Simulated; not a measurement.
# How long does r²SCAN take for CH2BGa?

CH2BGa (SMILES B=[C][GaH+]) has 5 atoms, and is taken here with a charge of +1 and with spin multiplicity 2. A run at the r²SCAN-D4/def2-SVP level (70 basis functions) took 11 s, on 1 thread of an Intel Xeon Platinum 8259CL (Cascade Lake).

Neighbour distances: Ga–C 1.95 Å, B–C 1.38 Å, Ga–H 1.56 Å, B–H 1.15 Å. Single points, computed with an electronic-structure code. Settings: unrestricted. Each one ran with 1 thread of an Intel Xeon Platinum 8259CL (Cascade Lake).
- r²SCAN-D4 (def2-SVP, 70 functions; no search from other starts): 11 s; energy −1988.24536 hartree
- HF (STO-3G, 30 functions): 6.6 s; energy −1963.56236 hartree

No ratio is drawn from the two times, since the runs differ in settings. ⟨S²⟩ of the unrestricted determinant reaches 2.21, against 0.75 for a pure spin state.

The r²SCAN-D4/def2-SVP run was launched with `dft run input.yaml --threads 1 --pin off --max-ram 2610MiB --events-out events.jsonl --progress --plain --runs-dir runs`.

Times are wall-clock times, each measured once on a shared host, where other jobs can slow it. The program was a development build of December 2026, and later builds may differ in speed. Unless noted, its times include a search for a lower state from other starts. Results belong to these settings; their convergence is not shown here.
